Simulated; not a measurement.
# How long does r²SCAN take for YAuIn?

The system is a crystal of composition YAuIn. A relaxation of cell and atoms at the r²SCAN level (9 atoms, 5×5×8 k mesh) finished in 2.0 min, on 4 threads of an Intel Xeon Platinum 8259CL (Cascade Lake).

Starting cell: 9 atoms, space group P-62m, edges of 7.794, 7.794 and 3.959 Å, angles of 90°, 90° and 60°, 23.14 Å³ per atom. Relaxations of cell and atoms, run with an electronic-structure code. Settings: a 5×5×8 k mesh; no spin polarisation. Hardware for each run: 4 threads of an Intel Xeon Platinum 8259CL (Cascade Lake).

| Method | Basis | Relaxed volume (Å³/atom) | Gap (eV) | Wall time |
| --- | --- | --- | --- | --- |
| PBE | PAW, 420 eV | 23.28 | none | 57 s |
| PBEsol | PAW, 420 eV | 22.19 | none | 59 s |
| r²SCAN | PAW, 500 eV | 22.82 | none | 2.0 min |

No ratio to PBE is drawn for r²SCAN, since the runs differ in settings.

The r²SCAN run was launched with `dft run input.yaml --threads 4 --pin off --max-ram 10240MiB --backend cpu --events-out ev --progress --plain --runs-dir out`.

Times are wall-clock times, each measured once on a host shared with other jobs, which makes it rough. The program was a development build of December 2026, and later builds may differ in speed. The results hold for the settings shown, and need not be converged.
